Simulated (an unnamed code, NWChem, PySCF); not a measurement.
# How long does CCSD(T) take for C6H6?

C6H6 (SMILES C12C3C1C1C2C31) has 12 atoms, and is taken here as neutral and with spin multiplicity 1. A run at the CCSD(T)/def2-TZVPP level (270 basis functions) finished in 2.5 min in the unnamed code, on 4 threads of an Arm Neoverse V2.

Neighbour distances: C–C 1.51 to 1.55 Å, C–H 1.08 Å. Single points, run with the unnamed code. Settings: def2-TZVPP (270 functions). Hardware for each run: 4 threads of an Arm Neoverse V2.

| Method | Energy (hartree) | Correlation energy (hartree) | HOMO–LUMO gap (eV) | Wall time | Notes |
| --- | --- | --- | --- | --- | --- |
| LDA | −230.00487 | – | 6.04 | 1.1 s |  |
| revPBE-D4 | −232.12153 | – | 6.15 | 1.8 s |  |
| B97M-V | −232.16348 | – | 6.64 | 8.0 s |  |
| r²SCAN-D4 | −232.00445 | – | 6.69 | 4.5 s | also forces |
| CAM-B3LYP-D4 | −232.01397 | – | 10.60 | 3.5 s |  |
| HSE06-D4 | −231.86662 | – | 7.49 | 3.5 s |  |
| PBE0-D4 | −231.88128 | – | 8.28 | 3.2 s |  |
| PBE-QIDH | −231.83283 | – | – | 4.9 s | 6 frozen orbitals |
| MP2 | −231.54953 | −0.96635 | – | 8.0 s | 6 frozen orbitals; also forces |
| RPA@PBE | −232.07237 | −1.53867 | – | 4.9 s | 6 frozen orbitals |
| CCSD(T) | −231.62639 | −1.04321 | – | 2.5 min | 6 frozen orbitals |

On like hardware and at like settings, PBE-QIDH took about 4.3 times as long as LDA, RPA@PBE about 4.2 times and CCSD(T) about 130 times. No ratio to LDA is drawn for r²SCAN-D4 or MP2, since the runs differ in settings. MP2 gives 93 % of the correlation energy of CCSD(T).

Another geometry was used too. Neighbour distances: C–C 1.50 to 1.54 Å, C–H 1.07 Å. NMR calculations, computed with PySCF 2.14.0 (with in-house routines). Settings: density fitting. Each run used 1 thread of an Arm Neoverse N1.

| Method | Basis | Mean C shielding (ppm) | Mean H shielding (ppm) | HOMO–LUMO gap (eV) |
| --- | --- | --- | --- | --- |
| OPBE | def2-TZVP (222 functions) | 160.5 | 29.63 | 6.31 |
| PBE0 | ANO-RCC-VDZP (114 functions) | 163.3 | 29.36 | 7.21 |

Neighbour distances: C–C 1.51 to 1.55 Å, C–H 1.08 Å. Single points with forces, run with NWChem 7.3.0. Each run used 1 thread of an Intel Xeon 6975P-C (Granite Rapids).

| Method | Basis | Energy (hartree) | Correlation energy (hartree) | HOMO–LUMO gap (eV) | Notes |
| --- | --- | --- | --- | --- | --- |
| B3LYP | 6-31G* (102 functions) | −232.05447 | – | 8.57 | Cartesian functions |
| MP2 | def2-SVP (114 functions) | −231.13181 | −0.79445 | – | 6 frozen orbitals |

The CCSD(T)/def2-TZVPP run was launched with `dft run in.yaml --threads 4 --pin off --events-out ev --progress --plain --max-ram 10444MiB`.

Times are wall-clock times, each measured once on a shared host, where other jobs can slow it. The unnamed code was a development build of December 2026, and later builds may differ in speed. Unless noted, its times include a search for a lower state from other starts. The results hold for the settings shown, and need not be converged.
